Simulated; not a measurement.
How long does PBE0 take for C6H18InN?

C6H18InN has 26 atoms, and is taken here with a charge of −1 and with spin multiplicity 2. A run at the PBE0-D4/def2-TZVP level (375 basis functions) needed 65 s, on 4 threads of an Arm Neoverse V1. Every run below took under five minutes.

Neighbour distances include: In–N 2.44 Å, In–C 2.21 Å, C–C 1.53 Å, N–H 1.02 Å. Single points, computed with an electronic-structure code. Settings: def2-TZVP (375 functions); unrestricted; no search from other starts; core potential. Each one ran with 4 threads of an Arm Neoverse V1.

Method   Energy (hartree)  Wall time  Notes
PBE-D4   −484.03588        17 s       started from an earlier run
LC-ωPBE  −484.26991        26 s       started from an earlier run
PBE0-D4  −484.07840        65 s

No ratio to PBE-D4 is drawn for LC-ωPBE or PBE0-D4, because of different settings or a start from an earlier run. The highest filled level lies above zero in at least one run, where the extra charge is then held only by the finite basis.

The PBE0-D4 run was launched with:
    dft run in.yaml --threads 4 --pin off --events-out ev --progress --plain --max-ram 6963MiB

Each time is the wall time of a single run on a host shared with other jobs, which makes it rough. The program was a development build of December 2026, and later builds may differ in speed. The results hold for the settings shown, and need not be converged.
